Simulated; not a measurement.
# Timings for SnSi2H5Cl: HF and r²SCAN

SnSi2H5Cl has 9 atoms, and is taken here as neutral and with spin multiplicity 1. A run at the r²SCAN-D4/def2-SVP level (105 basis functions) took 1.3 s, on 2 threads of an Intel Xeon 6975P-C (Granite Rapids).

Neighbour distances: Sn–Cl 2.39 Å, Sn–Si 2.67 Å, Si–Si 2.28 Å, Si–H 1.47 to 1.49 Å. No bond of normal length joins SnSi2H2Cl, H, H and H, which come within 0.80 Å. Single points, computed with an electronic-structure code. Hardware for each run: 2 threads of an Intel Xeon 6975P-C (Granite Rapids).
- r²SCAN-D4 (def2-SVP, 105 functions; no search from other starts; core potential): 1.3 s; energy −1256.04834 hartree, HOMO–LUMO gap 0.83 eV
- HF (STO-3G, 59 functions): 0.83 s; energy −6991.79022 hartree

No ratio is drawn from the two times, since the runs differ in settings.

The r²SCAN-D4/def2-SVP run was launched with `dft run input.yaml --threads 2 --pin off --max-ram 4350MiB --events-out events.jsonl --progress --plain --runs-dir runs`.

Each time is the wall time of a single run on a host shared with other jobs, which makes it rough. The times of the program are those of a development build of December 2026. Unless noted, its times include a search for a lower state from other starts. Results belong to these settings; their convergence is not shown here.
